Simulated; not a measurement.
# RbGe at 2 levels of theory: results, times and hardware

The system is a crystal of composition RbGe. A relaxation of cell and atoms at the r²SCAN level (2 atoms, 10×10×10 k mesh) needed 26 s, on 1 thread of an Arm Neoverse V1.

Starting cell: 2 atoms, space group Pm-3m, edges of 4.112 Å, angles of 90°, 34.76 Å³ per atom. Relaxation of cell and atoms, computed with an electronic-structure code. Settings: plane waves to 500 eV with PAW; a 10×10×10 k mesh; no spin polarisation. r²SCAN took 26 s on 1 thread of an Arm Neoverse V1. Result: relaxed volume 34.67 Å³/atom, no gap.

Starting cell: 2 atoms, space group Pm-3m, edges of 4.077 Å, angles of 90°, 33.89 Å³ per atom. Relaxation of cell and atoms, computed with an electronic-structure code. Settings: plane waves to 420 eV with PAW; a 10×10×10 k mesh; no spin polarisation. PBEsol took 12 s on 1 thread of an Arm Neoverse V2. Result: relaxed volume 32.55 Å³/atom, no gap.

The r²SCAN run was launched with `dft run input.yaml --threads 1 --pin off --max-ram 2560MiB --backend cpu --events-out ev --progress --plain --runs-dir out`.

Each time is the wall time of a single run on a host shared with other jobs, which makes it rough. The program was a development build of December 2026, and later builds may differ in speed. The results hold for the settings shown, and need not be converged.
